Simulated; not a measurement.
# C6H15FSn at 3 levels of theory: results, times and hardware

C6H15FSn has 23 atoms, and is taken here as neutral and with spin multiplicity 3, which need not be its ground state. A run at the PBE0-D4/def2-TZVP level (357 basis functions) took 57 s, on 4 threads of an Arm Neoverse V2.

Neighbour distances: Sn–F 1.97 Å, Sn–C 2.15 Å, C–C 1.52 Å, C–H 1.10 Å. Single points, computed with an electronic-structure code. Settings: def2-TZVP (357 functions); unrestricted; no search from other starts; core potential. Hardware for each run: 4 threads of an Arm Neoverse V2.
- PBE-D4 (started from an earlier run): 24 s; energy −551.35684 hartree
- r²SCAN-D4 (started from an earlier run): 70 s; energy −551.66670 hartree
- PBE0-D4: 57 s; energy −551.39280 hartree

No ratio to PBE-D4 is drawn for r²SCAN-D4 or PBE0-D4, because of different settings or a start from an earlier run.

The PBE0-D4 run was launched with `dft run in.yaml --threads 4 --pin off --events-out ev --progress --plain --max-ram 8704MiB`.

Each time is the wall time of a single run on a host shared with other jobs, which makes it rough. The times of the program are those of a development build of December 2026. Results belong to these settings; their convergence is not shown here.
